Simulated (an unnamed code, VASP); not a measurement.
Si48H16F2: results and run times by method

The system is a slab of composition Si48H16F2. A run at the HSE06-D3(BJ) level (66 atoms, 1×1×1 k mesh) finished in 74 s in the unnamed code, on 8 threads of an Intel Xeon Platinum 8488C (Sapphire Rapids).

Cell: 66 atoms, edges of 10.862, 10.862 and 23.428 Å, angles of 90°. Single points, computed with the unnamed code. Settings: a 1×1×1 k mesh; no spin polarisation.

Method        Basis        Gap (eV)  Largest force (eV/Å)  Wall time  Hardware                                                Notes
PBE           PAW, 420 eV  0.46      0.364                 4.8 s      8 threads, Intel Xeon Platinum 8488C (Sapphire Rapids)  also forces
RPBE          PAW, 420 eV  0.47      0.439                 5.9 s      8 threads, Intel Xeon Platinum 8488C (Sapphire Rapids)  also forces
r²SCAN        PAW, 500 eV  0.53      0.582                 35 s       8 threads, Intel Xeon Platinum 8488C (Sapphire Rapids)  also forces
HSE06-D3(BJ)  PAW, 420 eV  0.80      –                     74 s       8 threads, Intel Xeon Platinum 8488C (Sapphire Rapids)
HSE06-D3(BJ)  PAW, 420 eV  0.80      –                     25 s       1 × NVIDIA H100 + 4 threads, AMD EPYC 7R13 (Zen 3)

No ratio to PBE is drawn for r²SCAN, HSE06-D3(BJ) (CPU) or HSE06-D3(BJ) (GPU), since the runs differ in hardware or settings. From PBE to HSE06-D3(BJ) (CPU) the gap goes from 0.46 to 0.80 eV. At one k point in this cell, the results of HSE06-D3(BJ) (CPU) and HSE06-D3(BJ) (GPU) may be off.

Cell: 66 atoms, edges of 10.862, 10.862 and 23.428 Å, angles of 90°. Its atoms' positions may differ from those above. Single points with forces and stress, run with VASP 6.6.1. Settings: a 1×1×1 k mesh; no spin polarisation.

Method        Basis                   Gap (eV)  Largest force (eV/Å)  Hardware                      Notes
PBE-D4        PAW (F, H, Si), 520 eV  –         0.333                 1 MPI rank, AMD EPYC (Zen 5)
r²SCAN        PAW (F, H, Si), 580 eV  0.62      0.503                 1 MPI rank, Intel Xeon        also fields on a grid
HSE06-D3(BJ)  PAW (F, H, Si), 520 eV  1.00      0.530                 1 MPI rank, AMD EPYC (Zen 5)  PRECFOCK = Fast; also fields on a grid

The HSE06-D3(BJ) (unnamed code, CPU) run was launched with:
    dft run input.yaml --threads 8 --pin off --max-ram 20480MiB --backend cpu --events-out ev --progress --plain --runs-dir out

Times are wall-clock times, each measured once on a host shared with other jobs, which makes it rough. Other jobs may have used the GPU too. The unnamed code was a development build of December 2026, and later builds may differ in speed. Gaps lie between the cell's highest filled and lowest empty level on the k mesh. The results hold for the settings shown, and need not be converged.
